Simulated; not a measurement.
# C2H7OSi at 11 levels of theory: results, times and hardware

C2H7OSi (SMILES CO[SiH]C) has 11 atoms, and is taken here as neutral and with spin multiplicity 2. A run at the CCSD(T)/def2-TZVPP level (233 basis functions) finished in 3.5 min, on 4 threads of an AMD EPYC 9R45 (Zen 5). Every run below took under five minutes.

Neighbour distances include: Si–O 1.65 Å, Si–C 1.87 Å, C–O 1.41 Å, Si–H 1.50 Å. Single points, run with an electronic-structure code. Settings: unrestricted. Each one ran with 4 threads of an AMD EPYC 9R45 (Zen 5).

| Method | Basis | Energy (hartree) | Correlation energy (hartree) | Dipole (D) | Wall time | Notes |
| --- | --- | --- | --- | --- | --- | --- |
| LDA | def2-TZVPP (233 functions) | −442.72589 | – | – | 0.60 s |  |
| BLYP-D4 | def2-TZVPP (233 functions) | −445.15309 | – | – | 0.95 s |  |
| B97M-V | def2-TZVPP (233 functions) | −445.10361 | – | – | 3.1 s |  |
| r²SCAN-D4 | def2-TZVPP (233 functions) | −445.09021 | – | 0.35 | 1.9 s | also forces |
| BHLYP-D4 | def2-TZVPP (233 functions) | −445.12280 | – | – | 1.6 s |  |
| HSE06-D4 | def2-TZVPP (233 functions) | −444.88815 | – | – | 1.4 s |  |
| PBE0-D4 | def2-TZVPP (233 functions) | −444.90380 | – | – | 1.3 s |  |
| PBE-QIDH | def2-TZVPP (233 functions) | −444.79109 | – | – | 1.9 s | 8 frozen orbitals |
| MP2 | def2-QZVPP (451 functions) | −444.44318 | −0.74284 | – | 7.0 s | 8 frozen orbitals |
| RPA@PBE | def2-TZVPP (233 functions) | −444.81323 | −1.18047 | – | 2.1 s | 8 frozen orbitals |
| CCSD(T) | def2-TZVPP (233 functions) | −444.44619 | −0.76297 | – | 3.5 min | 8 frozen orbitals |

No ratio to LDA/def2-TZVPP is drawn for the higher levels, because of different settings or searches for a lower state.

The CCSD(T)/def2-TZVPP run was launched with `dft run in.yaml --threads 4 --pin off --events-out ev --progress --plain --max-ram 10444MiB`.

Times are wall-clock times, each measured once on a host shared with other jobs, which makes it rough. The times of the program are those of a development build of December 2026. Unless noted, its times include a search for a lower state from other starts. The results hold for the settings shown, and need not be converged.
